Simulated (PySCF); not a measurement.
What PW91 and PBE0 cost for C6H13Si

C6H13Si (SMILES C=CCC[Si+](C)C) has 20 atoms, and is taken here with a charge of +1 and with spin multiplicity 1. An NMR calculation at the PBE0/pcSseg-1 level (191 basis functions) finished in 26 s in PySCF, on 1 thread of an Intel Xeon Platinum 8488C (Sapphire Rapids). Every run below took under a minute.

Neighbour distances: Si–C 1.88 to 1.90 Å, C–C 1.32 to 1.55 Å, C–H 1.08 to 1.09 Å. NMR calculation, computed with PySCF 2.14.0 (with in-house routines). Settings: pcSseg-1 (191 functions); density fitting. PBE0 took 26 s on 1 thread of an Intel Xeon Platinum 8488C (Sapphire Rapids). Result: mean C shielding 118.6 ppm, mean H shielding 28.33 ppm, HOMO–LUMO gap 4.14 eV.

Another geometry was used too. Neighbour distances: Si–C 1.89 to 1.90 Å, C–C 1.33 to 1.55 Å, C–H 1.08 to 1.09 Å. NMR calculation, run with PySCF 2.14.0 (with in-house routines). Settings: 3-21G (93 functions); density fitting. PW91 took 21 s on 1 thread of an Arm Neoverse N1. Result: mean C shielding 150.4 ppm, mean H shielding 29.67 ppm, HOMO–LUMO gap 4.15 eV.

Times are wall-clock times, each measured once on a host shared with other jobs, which makes it rough. The results hold for the settings shown, and need not be converged.
